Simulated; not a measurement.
# CHBS at 2 levels of theory: results, times and hardware

CHBS (SMILES [B]C=S) has 4 atoms, and is taken here as neutral and with spin multiplicity 3, which need not be its ground state. A run at the r²SCAN-D4/def2-SVP level (51 basis functions) needed 4.8 s, on 1 thread of an AMD EPYC (Zen 3). Every run below took under ten seconds.

Neighbour distances: C–S 1.70 Å, B–C 1.42 Å, C–H 1.08 Å. Single points, computed with an electronic-structure code. Settings: unrestricted. Each one ran with 1 thread of an AMD EPYC (Zen 3).
- r²SCAN-D4 (def2-SVP, 51 functions; no search from other starts): 4.8 s; energy −461.34060 hartree
- HF (STO-3G, 20 functions): 2.3 s; energy −455.36069 hartree

No ratio is drawn from the two times, since the runs differ in settings. ⟨S²⟩ of the unrestricted determinant reaches 2.32, against 2.00 for a pure spin state. A busy host probably lengthened the run of HF/STO-3G.

The r²SCAN-D4/def2-SVP run was launched with `dft run input.yaml --threads 1 --pin off --max-ram 2610MiB --events-out events.jsonl --progress --plain --runs-dir runs`.

Times are wall-clock times, each measured once on a host shared with other jobs, which makes it rough. The times of the program are those of a development build of December 2026. Unless noted, its times include a search for a lower state from other starts. Results belong to these settings; their convergence is not shown here.
